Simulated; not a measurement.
# Timings for AsTe2: PBE, r²SCAN and more

The system is a crystal of composition AsTe2. A run at the r²SCAN level (6 atoms, 10×10×4 k mesh) took 7.2 min, on 1 thread of an Arm Neoverse N1. Every run below took under ten minutes.

Cell: 6 atoms, space group P4/nmm, edges of 4.250, 4.250 and 9.821 Å, angles of 90°, 29.56 Å³ per atom. Single points with forces and stress, run with an electronic-structure code. Settings: no spin polarisation.
- LDA (plane waves to 420 eV with PAW; 10×10×4 mesh; also bands on a path, DOS, Bader charges, populations and fields on a grid): 47 s on 4 threads of an Intel Xeon Platinum 8259CL (Cascade Lake); no gap, pressure −3.7 GPa, largest force 0.142 eV/Å
- PBE (plane waves to 420 eV with PAW; 4×4×2 mesh): 2.4 s on 4 threads of an Intel Xeon Platinum 8259CL (Cascade Lake); no gap, pressure 0.1 GPa, largest force 0.326 eV/Å
- r²SCAN (plane waves to 500 eV with PAW; 10×10×4 mesh; also bands on a path, DOS, Bader charges, populations and fields on a grid): 7.2 min on 1 thread of an Arm Neoverse N1; no gap, pressure −0.8 GPa, largest force 0.176 eV/Å

No ratio to PBE is drawn for r²SCAN, since the runs differ in hardware and settings.

The r²SCAN run was launched with `dft run input.yaml --threads 1 --pin off --max-ram 2560MiB --backend cpu --events-out ev --progress --plain --runs-dir out`.

Times are wall-clock times, each measured once on a shared host, where other jobs can slow it. The program was a development build of December 2026, and later builds may differ in speed. Results belong to these settings; their convergence is not shown here.
